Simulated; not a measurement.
# C2H7ClOSSi: results and run times by method

C2H7ClOSSi (SMILES CO[SiH](Cl)SC) has 13 atoms, and is taken here as neutral and with spin multiplicity 1. A run at the CCSD(T)/def2-TZVPP level (317 basis functions) needed 4.1 s, on one NVIDIA H100 GPU and 2 threads of an AMD EPYC 7R13 (Zen 3). Every run below took under ten seconds.

Neighbour distances include: Si–Cl 2.06 Å, Si–S 2.10 Å, Si–O 1.62 Å, C–S 1.82 Å. Single points, computed with an electronic-structure code. Each one ran with one NVIDIA H100 GPU and 2 threads of an AMD EPYC 7R13 (Zen 3).

| Method | Basis | Energy (hartree) | Correlation energy (hartree) | HOMO–LUMO gap (eV) | Dipole (D) | Wall time | Notes |
| --- | --- | --- | --- | --- | --- | --- | --- |
| PBE-D4 | def2-TZVPP (317 functions) | −1303.06101 | – | 4.98 | 1.18 | 2.1 s | also forces |
| r²SCAN-D4 | def2-TZVPP (317 functions) | −1303.58854 | – | 5.55 | 1.26 | 2.5 s | also forces |
| PBE0-D4 | def2-TZVPP (317 functions) | −1303.17390 | – | 7.13 | – | 1.8 s |  |
| ωB97M-V | def2-TZVPP (317 functions) | −1303.62190 | – | 11.19 | 1.27 | 3.6 s | also forces |
| ωB97X-V | def2-TZVPP (317 functions) | −1303.53410 | – | 11.60 | – | 2.6 s |  |
| B2PLYP | def2-TZVPP (317 functions) | −1303.25201 | – | – | – | 2.5 s | 18 frozen orbitals |
| MP2 | def2-QZVPP (591 functions) | −1302.06055 | −1.15670 | – | – | 4.5 s | 18 frozen orbitals |
| CCSD(T) | def2-TZVPP (317 functions) | −1302.04353 | −1.18049 | – | – | 4.1 s | 18 frozen orbitals |

No ratio to PBE-D4/def2-TZVPP is drawn for the higher levels, because of different settings or a GPU on a shared host.

The CCSD(T)/def2-TZVPP run was launched with `dft run in.yaml --threads 2 --pin off --events-out ev --progress --plain --max-ram 22528MiB --backend cuda --devices 0, --max-vram 18GiB`.

Times are wall-clock times, each measured once on a shared host, where other jobs can slow it. Other jobs may have used the GPU too. The times of the program are those of a development build of December 2026. Unless noted, its times include a search for a lower state from other starts. Results belong to these settings; their convergence is not shown here.
